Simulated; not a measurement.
# What PBE and r²SCAN cost for IrTl3

The system is a crystal of composition IrTl3. A run at the r²SCAN level (8 atoms, 6×6×6 k mesh) finished in 39 s, on 1 thread of an Intel Xeon Platinum 8375C (Ice Lake).

Cell: 8 atoms, space group P6_3/mcm, edges of 7.122, 7.122 and 5.175 Å, angles of 90°, 90° and 120°, 28.41 Å³ per atom. Single points with forces and stress, run with an electronic-structure code. Settings: a 6×6×6 k mesh; no spin polarisation. Hardware for each run: 1 thread of an Intel Xeon Platinum 8375C (Ice Lake).

| Method | Basis | Gap (eV) | Pressure (GPa) | Largest force (eV/Å) | Wall time | Notes |
| --- | --- | --- | --- | --- | --- | --- |
| PBE | PAW, 420 eV | none | 0.0 | 0.001 | 2.4 min | also bands on a path, DOS, Bader charges, populations and fields on a grid |
| r²SCAN | PAW, 500 eV | none | −2.0 | 0.156 | 39 s |  |

No ratio is drawn from the two times, since the runs differ in settings.

The r²SCAN run was launched with `dft run input.yaml --threads 1 --pin off --max-ram 2560MiB --backend cpu --events-out ev --progress --plain --runs-dir out`.

Times are wall-clock times, each measured once on a shared host, where other jobs can slow it. The program was a development build of December 2026, and later builds may differ in speed. The results hold for the settings shown, and need not be converged.
